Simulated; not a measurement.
# The cost of calculations on Ga3SbN2

The system is a crystal of composition Ga3SbN2. A run at the HSE06 level (6 atoms, 6×6×2 k mesh) needed 52 s, on 4 threads of an Arm Neoverse V1.

Cell: 6 atoms, space group P3m1, edges of 3.160, 3.160 and 11.794 Å, angles of 90°, 90° and 120°, 17.00 Å³ per atom. Single points with forces and stress, computed with an electronic-structure code. Settings: no spin polarisation. Hardware for each run: 4 threads of an Arm Neoverse V1.
- PBE (plane waves to 420 eV with PAW; 6×6×2 mesh; also fields on a grid): 2.6 s; no gap, pressure 4.6 GPa, largest force 0.403 eV/Å
- r²SCAN (plane waves to 500 eV with PAW; 12×12×2 mesh; also bands on a path and fields on a grid): 12 s; no gap, pressure 0.0 GPa, largest force 0.004 eV/Å
- HSE06 (plane waves to 420 eV with PAW; 6×6×2 mesh): 52 s; no gap, pressure 1.3 GPa, largest force 0.263 eV/Å

No ratio to PBE is drawn for r²SCAN or HSE06, since the runs differ in settings.

Starting cell: 6 atoms, space group P3m1, edges of 3.200, 3.200 and 11.748 Å, angles of 90°, 90° and 120°, 17.36 Å³ per atom. Relaxation of cell and atoms, run with an electronic-structure code. Settings: plane waves to 500 eV with PAW; a 12×12×2 k mesh; no spin polarisation. r²SCAN took 53 s on 4 threads of an Arm Neoverse V1. Result: relaxed volume 17.00 Å³/atom, no gap.

The HSE06 run was launched with `dft run input.yaml --threads 4 --pin off --max-ram 4608MiB --backend cpu --events-out ev --progress --plain --runs-dir out`.

Each time is the wall time of a single run on a host shared with other jobs, which makes it rough. The program was a development build of December 2026, and later builds may differ in speed. The results hold for the settings shown, and need not be converged.
